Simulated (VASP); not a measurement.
# The cost of calculations on Cu5Sn

The system is a crystal of composition Cu5Sn. A run at the r²SCAN level (6 atoms, 12×12×6 shifted k mesh) took 13 min in VASP, with 1 MPI rank on an Intel Xeon.

Cell: 6 atoms, space group P4/mmm, edges of 3.105, 3.105 and 8.786 Å, angles of 90°, 14.12 Å³ per atom. Single points with forces and stress, run with VASP 6.6.1. Settings: no spin polarisation. Each run used 1 MPI rank on an Intel Xeon.

| Method | Basis | k mesh | Gap (eV) | Pressure (GPa) | Largest force (eV/Å) | Wall time | Notes |
| --- | --- | --- | --- | --- | --- | --- | --- |
| PBE | PAW (Cu, Sn_d), 520 eV | 12×12×6 | none | 0.2 | 0.019 | 5.0 min |  |
| r²SCAN | PAW (Cu, Sn_d), 660 eV | 12×12×6 shifted | none | −4.8 | 0.112 | 13 min | also fields on a grid |

No ratio is drawn from the two times, since the runs differ in settings. The time of r²SCAN includes a first step with PBE, which took 3.5 min.

Each step of the r²SCAN run was launched with `mpirun -np 1 vasp_std > vasp.out`.

Each time is the wall time of a single run on a shared host, where other jobs can slow it. The results hold for the settings shown, and need not be converged.
